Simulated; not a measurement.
Timings for LiAlH2: PBE, CCSDT(Q) and more

LiAlH2 has 4 atoms, and is taken here with a charge of +1 and with spin multiplicity 2. A run at the CCSDT(Q)/cc-pVTZ level (92 basis functions) finished in 2.0 min, on 1 thread of an Arm Neoverse V1. Every run below took under five minutes.

Neighbour distances: Li–Al 2.64 Å, Al–H 1.62 Å. Single points, run with an electronic-structure code.

Method          Basis                       Energy (hartree)  Correlation energy (hartree)  Wall time  Hardware                         Notes
PBE             cc-pVTZ (92 functions)      −250.69102        –                             2.3 s      1 thread, Arm Neoverse V1        unrestricted
revPBE          cc-pVTZ (92 functions)      −250.80882        –                             2.3 s      1 thread, Arm Neoverse V1        unrestricted
r²SCAN          cc-pVTZ (92 functions)      −250.82750        –                             6.5 s      1 thread, Arm Neoverse V1        unrestricted; also forces
HF              cc-pVTZ (92 functions)      −250.28046        –                             0.54 s     1 thread, Arm Neoverse V1        unrestricted
B3LYP           cc-pVTZ (92 functions)      −250.89077        –                             2.9 s      1 thread, Arm Neoverse V1        unrestricted
PBE0            cc-pVTZ (92 functions)      −250.72232        –                             2.6 s      1 thread, Arm Neoverse V1        unrestricted; also forces
ωB97M-V         cc-pVTZ (92 functions)      −250.81804        –                             12 s       1 thread, Arm Neoverse V1        unrestricted; also forces
B2PLYP          cc-pVTZ (92 functions)      −250.72457        –                             3.7 s      1 thread, Arm Neoverse V1        6 frozen orbitals; unrestricted
MP2             cc-pVDZ (42 functions)      −250.32475        −0.05746                      0.36 s     1 thread, Intel Xeon at 2.6 GHz  6 frozen orbitals; restricted open-shell
RPA@PBE         cc-pVTZ (92 functions)      −250.44655        −0.18170                      4.0 s      1 thread, Arm Neoverse V1        6 frozen orbitals; unrestricted
SC-NEVPT2(3,6)  STO-3G (16 functions)       −247.34197        –                             0.48 s     1 thread, Arm Neoverse V1        frozen core; restricted open-shell
CCSD(T)         cc-pVTZ (92 functions)      −250.37014        −0.08967                      18 s       1 thread, Arm Neoverse V1        6 frozen orbitals; unrestricted; also forces
CCSD(T)         def2-QZVPP (165 functions)  −250.37770        −0.09300                      7.5 s      4 threads, Arm Neoverse V2       6 frozen orbitals; unrestricted
CCSDT           6-31G* (38 functions)       −250.71100        −0.06269                      19 s       1 thread, Intel Xeon at 2.6 GHz  5 frozen orbitals; unrestricted; scalar-relativistic; also forces
CCSDT(Q)        cc-pVTZ (92 functions)      −250.37076        −0.09029                      2.0 min    1 thread, Arm Neoverse V1        6 frozen orbitals; unrestricted
full CI         cc-pVDZ (42 functions)      −250.34728        –                             8.0 s      1 thread, Intel Xeon at 2.6 GHz  6 frozen orbitals; restricted open-shell

No ratio to PBE/cc-pVTZ is drawn for the higher levels, because of different hardware or settings or searches for a lower state. CCSDT(Q)/cc-pVTZ lies 0.62 millihartree below CCSD(T)/cc-pVTZ.

The CCSDT(Q)/cc-pVTZ run was launched with:
    dft run in.yaml --threads 1 --pin off --events-out ev --progress --plain --max-ram 2393MiB

Each time is the wall time of a single run on a host shared with other jobs, which makes it rough. The times of the program are those of a development build of December 2026. Unless noted, its times include a search for a lower state from other starts. Results belong to these settings; their convergence is not shown here.
